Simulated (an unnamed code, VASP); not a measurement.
# How long does B3LYP take for WIr?

The system is a crystal of composition WIr. A run at the B3LYP level (2 atoms, 6×6×3 k mesh) finished in 30 s in the unnamed code, on one NVIDIA H100 GPU and 2 threads of an AMD EPYC 7R13 (Zen 3).

Cell: 2 atoms, space group P-6m2, edges of 2.806, 2.806 and 4.484 Å, angles of 90°, 90° and 120°, 15.29 Å³ per atom. Single points with forces and stress, computed with the unnamed code. Settings: no spin polarisation.

| Method | Basis | k mesh | Gap (eV) | Pressure (GPa) | Wall time | Hardware | Notes |
| --- | --- | --- | --- | --- | --- | --- | --- |
| PBE | PAW, 420 eV | 6×6×4 | none | −1.8 | 0.70 s | 1 thread, AMD EPYC 9R45 (Zen 5) |  |
| r²SCAN | PAW, 500 eV | 8×8×5 | none | −7.5 | 7.6 s | 2 threads, Arm Neoverse V2 | also bands on a path, fields on a grid and band characters |
| HF | PAW, 420 eV | 6×6×3 | none | −4.8 | 2.5 min | 1 × NVIDIA H100 + 2 threads, AMD EPYC 7R13 (Zen 3) |  |
| B3LYP | PAW, 420 eV | 6×6×3 | none | 2.4 | 30 s | 1 × NVIDIA H100 + 2 threads, AMD EPYC 7R13 (Zen 3) |  |
| PBE0 | PAW, 420 eV | 6×6×3 | none | −10.4 | 21 s | 1 × NVIDIA H100 + 2 threads, AMD EPYC 7R13 (Zen 3) | also fields on a grid |
| PBEsol0 | PAW, 420 eV | 6×6×3 | none | −17.1 | 18 s | 1 × NVIDIA H100 + 2 threads, AMD EPYC 7R13 (Zen 3) |  |

No ratio to PBE is drawn for the higher levels, since the runs differ in hardware and settings.

The cell is the same as above. Single points with forces and stress, computed with VASP 6.6.1. Settings: no spin polarisation.

| Method | Basis | k mesh | Gap (eV) | Pressure (GPa) | Hardware | Notes |
| --- | --- | --- | --- | --- | --- | --- |
| PBE | PAW (Ir, W_sv), 520 eV | 11×11×6 | none | −1.1 | 1 MPI rank, Intel Xeon Platinum 8488C (Sapphire Rapids) |  |
| r²SCAN | PAW (Ir, W_sv), 520 eV | 8×8×5 | none | −5.8 | 1 MPI rank, Intel Xeon 6975P-C (Granite Rapids) | also bands on a path |
| r²SCAN0 | PAW (Ir, W_sv), 440 eV | 6×6×3 | none | −13.0 | 1 MPI rank, Intel Xeon Platinum 8488C (Sapphire Rapids) |  |

The starting cell is the same as above. Relaxations of cell and atoms, run with the unnamed code. Settings: plane waves to 420 eV with PAW; no spin polarisation.

| Method | k mesh | Relaxed volume (Å³/atom) | Gap (eV) | Wall time | Hardware | Notes |
| --- | --- | --- | --- | --- | --- | --- |
| PBE | 18×18×10 | 15.21 | none | 58 s | 1 thread, Arm Neoverse V2 | also fields on a grid |
| B3LYP | 6×6×3 | 15.40 | none | 35 s | 1 × NVIDIA H100 + 2 threads, AMD EPYC 7R13 (Zen 3) |  |

No cost ratio is given, since the runs differ in hardware and settings.

Each step of the r²SCAN0 run was launched with `mpirun -np 1 vasp_std > vasp.out`.

Times are wall-clock times, each measured once on a shared host, where other jobs can slow it. Other jobs may have used the GPU too. The times of the unnamed code are those of a development build of December 2026. The 6×6×3 mesh is coarse, and a denser one would cost more. Results belong to these settings; their convergence is not shown here.
